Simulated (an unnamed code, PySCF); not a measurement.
How long does CCSD(T) take for C2H9FSSi2?

C2H9FSSi2 (SMILES CS[SiH](F)C[SiH3]) has 15 atoms, and is taken here as neutral and with spin multiplicity 1. A run at the CCSD(T)/def2-SVP level (141 basis functions) finished in 20 s in the unnamed code, on 4 threads of an Arm Neoverse V1. Every run below took under a minute.

Neighbour distances include: Si–S 2.14 Å, Si–F 1.65 Å, C–S 1.84 Å, Si–C 1.87 to 1.90 Å. Single points, run with the unnamed code. Each run used 4 threads of an Arm Neoverse V1.

Method   Basis                       Energy (hartree)  Correlation energy (hartree)  Wall time  Notes
MP2      def2-TZVPP (345 functions)  −1157.05754       −1.02962                      9.3 s      18 frozen orbitals
CCSD(T)  def2-SVP (141 functions)    −1156.36380       −0.90223                      20 s       18 frozen orbitals

No ratio is drawn from the two times, since the runs differ in settings.

Another geometry was used too. Neighbour distances include: Si–S 2.14 Å, Si–F 1.62 Å, C–S 1.82 Å, Si–C 1.88 to 1.90 Å. NMR calculation with field gradients and fields on a grid, run with PySCF 2.14.0 (with in-house routines). Settings: pcSseg-1 (168 functions); density fitting; PBE0. Result: mean C shielding 183.5 ppm, mean H shielding 28.98 ppm, HOMO–LUMO gap 7.25 eV.

Neighbour distances include: Si–S 2.14 Å, Si–F 1.62 Å, C–S 1.82 Å, Si–C 1.88 to 1.90 Å. Single point, run with the unnamed code. Settings: def2-SVP (141 functions); no search from other starts. r²SCAN-D4 took 2.2 s on 4 threads of an Arm Neoverse V1. Result: energy −1158.12588 hartree.

The CCSD(T)/def2-SVP run was launched with:
    dft run input.yaml --threads 4 --pin off --max-ram 7830MiB --events-out events.jsonl --progress --plain --runs-dir runs

Times are wall-clock times, each measured once on a shared host, where other jobs can slow it. The unnamed code was a development build of December 2026, and later builds may differ in speed. Unless noted, its times include a search for a lower state from other starts. Results belong to these settings; their convergence is not shown here.
